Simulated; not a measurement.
# How long does HSE06 take for BeGeP2?

The system is a crystal of composition BeGeP2. A run at the HSE06 level (8 atoms, 4×4×4 k mesh) needed 1.7 min, on one NVIDIA H100 GPU and 2 threads of an AMD EPYC 7R13 (Zen 3). Every run below took under five minutes.

Cell: 8 atoms, space group R3m, edges of 12.099 Å, angles of 17.6°, 17.72 Å³ per atom. Single points with forces, stress and bands on a path, run with an electronic-structure code. Settings: no spin polarisation.

| Method | Basis | k mesh | Gap (eV) | Pressure (GPa) | Largest force (eV/Å) | Wall time | Hardware | Notes |
| --- | --- | --- | --- | --- | --- | --- | --- | --- |
| PBE | PAW, 420 eV | 8×8×8 | none | 1.6 | 0.372 | 23 s | 2 threads, AMD EPYC 7R13 (Zen 3) | also fields on a grid |
| r²SCAN | PAW, 500 eV | 8×8×8 | none | 0.0 | 0.001 | 25 s | 2 threads, AMD EPYC 7R13 (Zen 3) |  |
| HSE06 | PAW, 420 eV | 4×4×4 | none | −0.2 | 0.136 | 1.7 min | 1 × NVIDIA H100 + 2 threads, AMD EPYC 7R13 (Zen 3) |  |

No ratio to PBE is drawn for r²SCAN or HSE06, since the runs differ in hardware or settings.

Starting cell: 4 atoms, space group R3m, edges of 6.373 Å, angles of 33.7°, 17.76 Å³ per atom. Relaxations of cell and atoms, run with an electronic-structure code. Settings: an 8×8×8 k mesh; no spin polarisation. Each one ran with 2 threads of an Arm Neoverse V2.

| Method | Basis | Relaxed volume (Å³/atom) | Gap (eV) | Wall time | Notes |
| --- | --- | --- | --- | --- | --- |
| PBEsol | PAW, 420 eV | 17.25 | none | 24 s |  |
| r²SCAN | PAW, 500 eV | 17.50 | 0.28 | 49 s | also fields on a grid |

No ratio is drawn from the two times, since the runs differ in settings.

Starting cell: 4 atoms, space group R3m, edges of 6.347 Å, angles of 33.7°, 17.50 Å³ per atom. Relaxation of cell and atoms, computed with an electronic-structure code. Settings: plane waves to 420 eV with PAW; a 6×6×6 k mesh; no spin polarisation. HSE06 took 4.7 min on 2 threads of an Arm Neoverse V2. Result: relaxed volume 17.41 Å³/atom, gap 0.73 eV.

The HSE06 (relaxation) run was launched with `dft run input.yaml --threads 2 --pin off --max-ram 2211MiB --backend cpu --events-out ev --progress --plain --runs-dir out`.

Times are wall-clock times, each measured once on a shared host, where other jobs can slow it. Other jobs may have used the GPU too. The program was a development build of December 2026, and later builds may differ in speed. Gaps are read on the k mesh, which can miss the band edges. The 4×4×4 mesh is coarse, and a denser one would cost more. The results hold for the settings shown, and need not be converged.
